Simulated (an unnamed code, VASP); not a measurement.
Timings for TiSi2: PBE, HSE06 and more

The system is a crystal of composition TiSi2. A run at the HSE06 level (3 atoms, 8×8×8 k mesh) took 3.0 min in the unnamed code, on one NVIDIA H100 GPU and 2 threads of an AMD EPYC 7R13 (Zen 3).

Cell: 3 atoms, space group Immm, edges of 4.779 Å, angles of 144.1°, 138° and 56.4°, 14.16 Å³ per atom. Single points with forces and stress, computed with the unnamed code. Settings: an 8×8×8 k mesh; no spin polarisation.

Method  Basis        Gap (eV)  Pressure (GPa)  Largest force (eV/Å)  Wall time  Hardware                                               Notes
PBE     PAW, 420 eV  none      0.3             0.037                 0.95 s     1 thread, AMD EPYC 9R45 (Zen 5)
r²SCAN  PAW, 500 eV  none      −2.3            0.101                 5.5 s      1 thread, Intel Xeon Platinum 8488C (Sapphire Rapids)
HSE06   PAW, 420 eV  none      −3.1            0.009                 3.0 min    1 × NVIDIA H100 + 2 threads, AMD EPYC 7R13 (Zen 3)     also bands on a path and fields on a grid
PBE0    PAW, 420 eV  none      −3.8            0.026                 70 s       1 × NVIDIA H100 + 2 threads, AMD EPYC 7R13 (Zen 3)

No ratio to PBE is drawn for r²SCAN, HSE06 or PBE0, since the runs differ in hardware and settings.

The starting cell is the same as above. Relaxations of cell and atoms, computed with VASP 6.6.1. Settings: plane waves to 600 eV with PAW (Si, Ti_sv); a 12×12×12 k mesh; no spin polarisation.

Method  Relaxed volume (Å³/atom)  Gap (eV)  Hardware
PBEsol  13.82                     none      1 MPI rank, Intel Xeon 6975P-C (Granite Rapids)
r²SCAN  13.96                     none      1 MPI rank, virtual AMD Turin

The cell relaxes to 13.96 Å³ per atom with r²SCAN, against 13.82 with PBEsol.

Each step of the r²SCAN (VASP) run was launched with:
    mpirun -np 1 vasp_std > vasp.out

Each time is the wall time of a single run on a shared host, where other jobs can slow it. Other jobs may have used the GPU too. The unnamed code was a development build of December 2026, and later builds may differ in speed. Results belong to these settings; their convergence is not shown here.
